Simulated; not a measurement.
# B2Si2H8: results and run times by method

B2Si2H8 has 12 atoms, and is taken here as neutral and with spin multiplicity 1. A run at the r²SCAN-D4/def2-SVP level (104 basis functions) finished in 1.0 s, on 2 threads of an Intel Xeon 6975P-C (Granite Rapids). Every run below took under ten seconds.

Neighbour distances: B–Si 1.96 to 2.05 Å, Si–H 1.48 Å, B–H 1.18 Å. Single points, computed with an electronic-structure code. Each one ran with 2 threads of an Intel Xeon 6975P-C (Granite Rapids).
- r²SCAN-D4 (def2-SVP, 104 functions; no search from other starts): 1.0 s; energy −633.11950 hartree, HOMO–LUMO gap 3.25 eV
- HF (STO-3G, 36 functions): 0.12 s; energy −624.51651 hartree

No ratio is drawn from the two times, since the runs differ in settings.

The r²SCAN-D4/def2-SVP run was launched with `dft run input.yaml --threads 2 --pin off --max-ram 4350MiB --events-out events.jsonl --progress --plain --runs-dir runs`.

Each time is the wall time of a single run on a shared host, where other jobs can slow it. The program was a development build of December 2026, and later builds may differ in speed. Unless noted, its times include a search for a lower state from other starts. The results hold for the settings shown, and need not be converged.
